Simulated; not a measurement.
# CHCl2F2Si at 2 levels of theory: results, times and hardware

CHCl2F2Si has 7 atoms, and is taken here with a charge of +1 and with spin multiplicity 1. A run at the r²SCAN-D4/def2-SVP level (101 basis functions) took 4.2 s, on 1 thread of an Arm Neoverse V2. Every run below took under ten seconds.

Neighbour distances: C–Cl 1.64 Å, Si–F 1.60 to 1.65 Å, C–H 1.09 Å. No bond of normal length joins CHCl2 and SiF2, which come within 2.39 Å. Single points, run with an electronic-structure code. Hardware for each run: 1 thread of an Arm Neoverse V2.
- r²SCAN-D4 (def2-SVP, 101 functions; no search from other starts): 4.2 s; energy −1447.25340 hartree, HOMO–LUMO gap 1.32 eV
- HF (STO-3G, 43 functions): 0.36 s; energy −1428.49049 hartree

No cost ratio is given, since the runs differ in settings.

The r²SCAN-D4/def2-SVP run was launched with `dft run input.yaml --threads 1 --pin off --max-ram 2610MiB --events-out events.jsonl --progress --plain --runs-dir runs`.

Times are wall-clock times, each measured once on a shared host, where other jobs can slow it. The times of the program are those of a development build of December 2026. Unless noted, its times include a search for a lower state from other starts. Results belong to these settings; their convergence is not shown here.
